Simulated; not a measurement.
# How long does RPA@PBE take for Mo3Si?

Mo3Si has 4 atoms, and is taken here as neutral and with spin multiplicity 5, which need not be its ground state. A run at the RPA@PBE/def2-TZVP level (157 basis functions) needed 4.2 s, on 4 threads of an Intel Xeon 6975P-C (Granite Rapids), building on an earlier run. Every run below took under a minute.

Neighbour distances: Mo–Mo 2.08 to 2.69 Å, Mo–Si 2.42 to 2.66 Å. Single points, computed with an electronic-structure code. Settings: def2-TZVP (157 functions); unrestricted; no search from other starts; core potential; started from an earlier run. Each one ran with 4 threads of an Intel Xeon 6975P-C (Granite Rapids).

| Method | Energy (hartree) | Correlation energy (hartree) | Wall time | Notes |
| --- | --- | --- | --- | --- |
| LDA | −492.55092 | – | 1.1 s |  |
| PBE-D4 | −494.00150 | – | 2.4 s |  |
| B97M-V | −493.94112 | – | 8.5 s |  |
| r²SCAN-D4 | −494.10560 | – | 12 s |  |
| HF | −491.39649 | – | 4.4 s |  |
| BHLYP-D4 | −493.60435 | – | 9.0 s |  |
| LC-ωPBE | −493.82855 | – | 8.0 s |  |
| PBE0-D4 | −493.85396 | – | 8.0 s |  |
| RPA@PBE | −493.19465 | −2.01785 | 4.2 s | 5 frozen orbitals |

No ratio to PBE-D4 is drawn for the higher levels, because of a start from an earlier run. ⟨S²⟩ of the unrestricted determinant reaches 9.84, against 6.00 for a pure spin state.

The RPA@PBE run was launched with `dft run in.yaml --threads 4 --pin off --events-out ev --progress --plain --max-ram 3916MiB`.

Times are wall-clock times, each measured once on a shared host, where other jobs can slow it. The program was a development build of December 2026, and later builds may differ in speed. Results belong to these settings; their convergence is not shown here.
